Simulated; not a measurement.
# What PBE and CCSD(T) cost for BNH5O2Cl

BNH5O2Cl has 10 atoms, and is taken here as neutral and with spin multiplicity 1. A run at the CCSD(T)/def2-TZVPP level (236 basis functions) finished in 2.2 min, on 4 threads of an Arm Neoverse V1.

Neighbour distances: B–O 1.32 to 1.35 Å, B–N 1.53 Å, O–H 0.96 to 1.00 Å, N–H 1.02 to 1.13 Å. No bond of normal length joins BNH5O2 and Cl, which come within 1.75 Å. The geometry need not be a minimum. Single points, run with an electronic-structure code. Each one ran with 4 threads of an Arm Neoverse V1.

| Method | Basis | Energy (hartree) | Correlation energy (hartree) | HOMO–LUMO gap (eV) | Wall time | Notes |
| --- | --- | --- | --- | --- | --- | --- |
| LDA | def2-TZVPP (236 functions) | −690.24266 | – | – | 1.0 s |  |
| PBE-D4 | def2-TZVPP (236 functions) | −693.09101 | – | – | 1.6 s |  |
| B97M-V | def2-TZVPP (236 functions) | −693.37263 | – | – | 7.0 s |  |
| r²SCAN-D4 | def2-TZVPP (236 functions) | −693.39303 | – | – | 3.6 s |  |
| HF | STO-3G (34 functions) | −683.41267 | – | – | 0.10 s |  |
| B3LYP-D4 | def2-TZVPP (236 functions) | −693.57455 | – | – | 2.2 s |  |
| PBE0-D4 | def2-TZVPP (236 functions) | −693.13540 | – | 6.84 | 2.4 s |  |
| ωB97M-V | def2-TZVPP (236 functions) | −693.43520 | – | – | 7.0 s |  |
| PBE-QIDH | def2-TZVPP (236 functions) | −693.01730 | – | – | 4.5 s | 9 frozen orbitals |
| MP2 | def2-QZVPP (448 functions) | −692.66019 | −1.09273 | – | 18 s | 9 frozen orbitals |
| RPA@PBE | def2-TZVPP (236 functions) | −693.06801 | −1.58163 | – | 4.6 s | 9 frozen orbitals |
| CCSD(T) | def2-TZVPP (236 functions) | −692.62213 | −1.07900 | – | 2.2 min | 9 frozen orbitals |

On like hardware and at like settings, PBE-QIDH/def2-TZVPP took about 2.8 times as long as PBE-D4/def2-TZVPP, RPA@PBE/def2-TZVPP about 2.8 times and CCSD(T)/def2-TZVPP about 83 times. No ratio to PBE-D4/def2-TZVPP is drawn for MP2/def2-QZVPP, since the runs differ in settings.

The CCSD(T)/def2-TZVPP run was launched with `dft run in.yaml --threads 4 --pin off --events-out ev --progress --plain --max-ram 9574MiB`.

Times are wall-clock times, each measured once on a shared host, where other jobs can slow it. The program was a development build of December 2026, and later builds may differ in speed. Unless noted, its times include a search for a lower state from other starts. The results hold for the settings shown, and need not be converged.
